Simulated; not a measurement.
# AlBSi2H7 at 3 levels of theory: results, times and hardware

AlBSi2H7 has 11 atoms, and is taken here with a charge of +1 and with spin multiplicity 1. A run at the CCSD(T)/def2-SVP level (103 basis functions) needed 7.5 s, on 1 thread of an Intel Xeon Platinum 8259CL (Cascade Lake).

Neighbour distances include: Si–Si 2.52 Å, B–Si 1.99 Å, Al–B 2.01 Å, Si–H 1.48 to 1.68 Å. Single points, run with an electronic-structure code. Hardware for each run: 1 thread of an Intel Xeon Platinum 8259CL (Cascade Lake).
- PBE0 (def2-TZVPD, 229 functions; also forces): 18 s; energy −849.80139 hartree, HOMO–LUMO gap 5.83 eV
- MP2 (def2-TZVPP, 255 functions; 16 frozen orbitals): 12 s; energy −848.70855 hartree, correlation energy −0.42905 hartree
- CCSD(T) (def2-SVP, 103 functions; 16 frozen orbitals): 7.5 s; energy −848.39175 hartree, correlation energy −0.42859 hartree

No ratio to PBE0/def2-TZVPD is drawn for MP2/def2-TZVPP or CCSD(T)/def2-SVP, since the runs differ in settings.

The CCSD(T)/def2-SVP run was launched with `dft run input.yaml --threads 1 --pin off --max-ram 2610MiB --events-out events.jsonl --progress --plain --runs-dir runs`.

Each time is the wall time of a single run on a shared host, where other jobs can slow it. The times of the program are those of a development build of December 2026. Unless noted, its times include a search for a lower state from other starts. The results hold for the settings shown, and need not be converged.
